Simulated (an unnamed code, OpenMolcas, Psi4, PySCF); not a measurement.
# H2O3 at 18 levels of theory: results, times and hardware

H2O3 has 5 atoms, and is taken here with a charge of +1 and with spin multiplicity 2. A run at the CCSD(T)/cc-pVTZ level (118 basis functions) took 3.6 min in the unnamed code, on 1 thread of an Arm Neoverse V1.

Neighbour distances: O–O 1.40 Å, O–H 0.97 Å. Single points, computed with the unnamed code. Settings: unrestricted. Each run used 1 thread of an Arm Neoverse V1.

| Method | Basis | Energy (hartree) | Correlation energy (hartree) | Wall time | Notes |
| --- | --- | --- | --- | --- | --- |
| PBE | cc-pVTZ (118 functions) | −226.15189 | – | 11 s |  |
| revPBE | cc-pVTZ (118 functions) | −226.31539 | – | 11 s |  |
| r²SCAN | cc-pVTZ (118 functions) | −226.25928 | – | 20 s |  |
| HF | cc-pVTZ (118 functions) | −225.24446 | – | 8.1 s |  |
| B3LYP | cc-pVTZ (118 functions) | −226.35673 | – | 15 s |  |
| PBE0 | cc-pVTZ (118 functions) | −226.12007 | – | 14 s |  |
| ωB97M-V | cc-pVTZ (118 functions) | −226.28819 | – | 99 s |  |
| B2PLYP | cc-pVTZ (118 functions) | −226.20899 | – | 25 s | 3 frozen orbitals |
| MP2 | cc-pVTZ (118 functions) | −225.91489 | −0.67043 | 13 s | 3 frozen orbitals |
| RPA@PBE | cc-pVTZ (118 functions) | −226.27962 | −1.11777 | 29 s | 3 frozen orbitals |
| CCSD(T) | cc-pVTZ (118 functions) | −225.97668 | −0.73222 | 3.6 min | 3 frozen orbitals |
| CCSDT | STO-3G (17 functions) | −222.44907 | −0.17054 | 2.3 s | 3 frozen orbitals |
| CCSDT(Q) | STO-3G (17 functions) | −222.44965 | −0.17113 | 2.9 s | 3 frozen orbitals |
| full CI | STO-3G (17 functions) | −222.44976 | – | 37 s | 3 frozen orbitals |

No ratio to PBE/cc-pVTZ is drawn for the higher levels, because of different settings or searches for a lower state. MP2/cc-pVTZ gives 92 % of the correlation energy of CCSD(T)/cc-pVTZ. The T1 diagnostic reaches 0.053, so coupled cluster is less dependable here than usual.

The geometry is the same as above. Single points, run with Psi4 1.11. Settings: cc-pVTZ (118 functions); unrestricted. Each one ran with 1 thread of an Intel Xeon Platinum 8488C (Sapphire Rapids).

| Method | Energy (hartree) | Correlation energy (hartree) | Notes |
| --- | --- | --- | --- |
| PBE | −226.15189 | – | also forces |
| M06-L | −226.31993 | – | also forces |
| HF | −225.24446 | – | also forces |
| ωB97X | −226.29243 | – | also forces |
| B2PLYP | −226.20898 | – | 3 frozen orbitals; density fitting for correlation |
| MP2 | −225.91489 | −0.67043 | 3 frozen orbitals |
| MP3 | −225.92647 | −0.68201 | 3 frozen orbitals |

The geometry is the same as above. Single points, computed with PySCF 2.14.0. Settings: unrestricted.

| Method | Basis | Energy (hartree) | Correlation energy (hartree) | Hardware | Notes |
| --- | --- | --- | --- | --- | --- |
| PBE | cc-pVTZ (118 functions) | −226.15189 | – | 1 thread, Arm Neoverse V2 |  |
| r²SCAN | STO-6G (17 functions) | −225.36179 | – | 1 thread, Arm Neoverse V1 |  |
| PBE0 | STO-6G (17 functions) | −225.21420 | – | 1 thread, Arm Neoverse V1 |  |
| B2PLYP | STO-6G (17 functions) | −225.12871 | – | 1 thread, Arm Neoverse V1 | 3 frozen orbitals |
| MP2 | STO-6G (17 functions) | −224.52049 | −0.11568 | 1 thread, Arm Neoverse V1 | 3 frozen orbitals |
| CISD | STO-6G (17 functions) | −224.55826 | −0.15346 | 1 thread, Arm Neoverse V1 | 3 frozen orbitals |
| CCSD(T) | STO-6G (17 functions) | −224.57497 | −0.17017 | 1 thread, Arm Neoverse V1 | 3 frozen orbitals |
| CCSDT | STO-6G (17 functions) | −224.57663 | −0.17183 | 1 thread, Arm Neoverse V1 | 3 frozen orbitals |

CCSDT/STO-6G lies 1.66 millihartree below CCSD(T)/STO-6G. The T1 diagnostic reaches 0.053, so coupled cluster is less dependable here than usual.

The geometry is the same as above. Single points, computed with OpenMolcas 26.06. Settings: cc-pVTZ (118 functions); unrestricted. Each run used 1 thread of an Arm Neoverse V1.

| Method | Energy (hartree) |
| --- | --- |
| PBE | −226.15189 |
| r²SCAN | −226.25927 |
| HF | −225.24446 |
| B3LYP | −226.35673 |

The CCSD(T)/cc-pVTZ run was launched with `dft run in.yaml --threads 1 --pin off --max-ram 3480MiB --events-out events.jsonl --progress --plain --runs-dir runs`.

Times are wall-clock times, each measured once on a host shared with other jobs, which makes it rough. The times of the unnamed code are those of a development build of December 2026. Unless noted, its times include a search for a lower state from other starts. The results hold for the settings shown, and need not be converged.
